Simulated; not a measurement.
# InGaBGeH3: results and run times by method

InGaBGeH3 has 7 atoms, and is taken here as neutral and with spin multiplicity 1. A run at the CCSD(T)/def2-SVP level (119 basis functions) finished in 29 s, on 2 threads of an Arm Neoverse V2. Every run below took under a minute.

Neighbour distances include: In–Ge 2.80 Å, Ga–Ge 2.35 Å, B–Ge 2.06 Å, Ga–B 2.34 Å. Single points, run with an electronic-structure code. Settings: core potential. Each run used 2 threads of an Arm Neoverse V2.

| Method | Basis | Energy (hartree) | Correlation energy (hartree) | HOMO–LUMO gap (eV) | Dipole (D) | Wall time | Notes |
| --- | --- | --- | --- | --- | --- | --- | --- |
| PBE0 | def2-TZVPD (228 functions) | −4218.10384 | – | 3.31 | 2.87 | 17 s | also forces |
| MP2 | def2-TZVPP (219 functions) | −4215.10328 | −0.86450 | – | – | 17 s | 23 frozen orbitals |
| CCSD(T) | def2-SVP (119 functions) | −4214.34170 | −0.64810 | – | – | 29 s | 23 frozen orbitals |

No ratio to PBE0/def2-TZVPD is drawn for MP2/def2-TZVPP or CCSD(T)/def2-SVP, since the runs differ in settings.

The CCSD(T)/def2-SVP run was launched with `dft run input.yaml --threads 2 --pin off --max-ram 4350MiB --events-out events.jsonl --progress --plain --runs-dir runs`.

Each time is the wall time of a single run on a shared host, where other jobs can slow it. The program was a development build of December 2026, and later builds may differ in speed. Unless noted, its times include a search for a lower state from other starts. Results belong to these settings; their convergence is not shown here.
